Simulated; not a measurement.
# How long does CCSD(T) take for GeSiH5TeF?

GeSiH5TeF (SMILES F[SiH]([GeH3])[TeH]) has 9 atoms, and is taken here as neutral and with spin multiplicity 1. A run at the CCSD(T)/def2-SVP level (115 basis functions) finished in 9.9 s, on 2 threads of an Intel Xeon 6975P-C (Granite Rapids).

Neighbour distances include: Si–Te 2.49 Å, Ge–Si 2.38 Å, Si–F 1.63 Å, Te–H 1.67 Å. Single points, computed with an electronic-structure code. Settings: core potential. Hardware for each run: 2 threads of an Intel Xeon 6975P-C (Granite Rapids).

| Method | Basis | Energy (hartree) | Correlation energy (hartree) | Wall time | Notes |
| --- | --- | --- | --- | --- | --- |
| MP2 | def2-TZVPP (241 functions) | −2734.89054 | −1.10228 | 5.1 s | 19 frozen orbitals |
| CCSD(T) | def2-SVP (115 functions) | −2733.96731 | −0.69358 | 9.9 s | 19 frozen orbitals |

No cost ratio is given, since the runs differ in settings.

Another geometry was used too. Neighbour distances include: Si–Te 2.48 Å, Ge–Si 2.33 Å, Si–F 1.62 Å, Te–H 1.64 Å. Single point, run with an electronic-structure code. Settings: def2-SVP (115 functions); no search from other starts; core potential. r²SCAN-D4 took 1.1 s on 2 threads of an Intel Xeon 6975P-C (Granite Rapids). Result: energy −2737.02071 hartree, HOMO–LUMO gap 4.13 eV.

The CCSD(T)/def2-SVP run was launched with `dft run input.yaml --threads 2 --pin off --max-ram 4350MiB --events-out events.jsonl --progress --plain --runs-dir runs`.

Each time is the wall time of a single run on a host shared with other jobs, which makes it rough. The times of the program are those of a development build of December 2026. Unless noted, its times include a search for a lower state from other starts. The results hold for the settings shown, and need not be converged.
